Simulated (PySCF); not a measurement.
# C6H9ClN2O: results and run times by method

C6H9ClN2O (SMILES COCn1cnc(Cl)c1C) has 19 atoms, and is taken here as neutral and with spin multiplicity 1. An NMR calculation at the CAM-B3LYP/pcSseg-1 level (222 basis functions) needed 47 s in PySCF, on 1 thread of an Intel Xeon 6985P-C. Every run below took under a minute.

Neighbour distances include: C–Cl 1.70 Å, C–O 1.39 to 1.41 Å, C–N 1.30 to 1.44 Å, C–C 1.37 to 1.48 Å. NMR calculations, run with PySCF 2.14.0 (with in-house routines). Settings: density fitting. Hardware for each run: 1 thread of an Intel Xeon 6985P-C.

| Method | Basis | Mean C shielding (ppm) | Mean H shielding (ppm) | HOMO–LUMO gap (eV) | Wall time | Notes |
| --- | --- | --- | --- | --- | --- | --- |
| B97-2 | cc-pVDZ (189 functions) | 111.2 | 28.15 | 6.33 | 27 s |  |
| CAM-B3LYP | pcSseg-1 (222 functions) | 91.3 | 27.85 | 9.03 | 47 s | continuum solvent, benzene |

No ratio is drawn from the two times, since the runs differ in settings.

Times are wall-clock times, each measured once on a shared host, where other jobs can slow it. Results belong to these settings; their convergence is not shown here.
